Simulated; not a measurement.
# What PBE and HSE06 cost for In16CHO23

The system is a supercell of composition In16CHO23 with a charge of −1 per cell. A run at the HSE06 level (41 atoms, 1×1×1 shifted k mesh) needed 27 s, on 8 threads of an Intel Xeon 6975P-C (Granite Rapids), building on an earlier run. Every run below took under a minute.

Cell: 41 atoms, edges of 8.910 Å, angles of 109.5°, 13.28 Å³ per atom. Single points with forces, run with an electronic-structure code. Settings: a 1×1×1 shifted k mesh; no spin polarisation. Each one ran with 8 threads of an Intel Xeon 6975P-C (Granite Rapids).
- PBE (plane waves to 550 eV with PAW (an earlier set)): 4.9 s; gap 2.69 eV, largest force 0.027 eV/Å
- r²SCAN (plane waves to 500 eV with PAW (an earlier set)): 5.7 s; gap 3.06 eV, largest force 0.250 eV/Å
- HSE06 (plane waves to 420 eV with PAW (an earlier set); started from an earlier run; also populations and analysis of states): 27 s; gap 3.85 eV, largest force 0.254 eV/Å

No ratio to PBE is drawn for r²SCAN or HSE06, since the runs differ in settings.

The HSE06 run was launched with `dft run input.yaml --threads 8 --pin off --max-ram 18841MiB --backend cpu --events-out ev --progress --plain --runs-dir out`.

Each time is the wall time of a single run on a shared host, where other jobs can slow it. The times of the program are those of a development build of December 2026. Gaps lie between the cell's highest filled and lowest empty level on the k mesh. The 1×1×1 mesh is coarse, and a denser one would cost more. The results hold for the settings shown, and need not be converged.
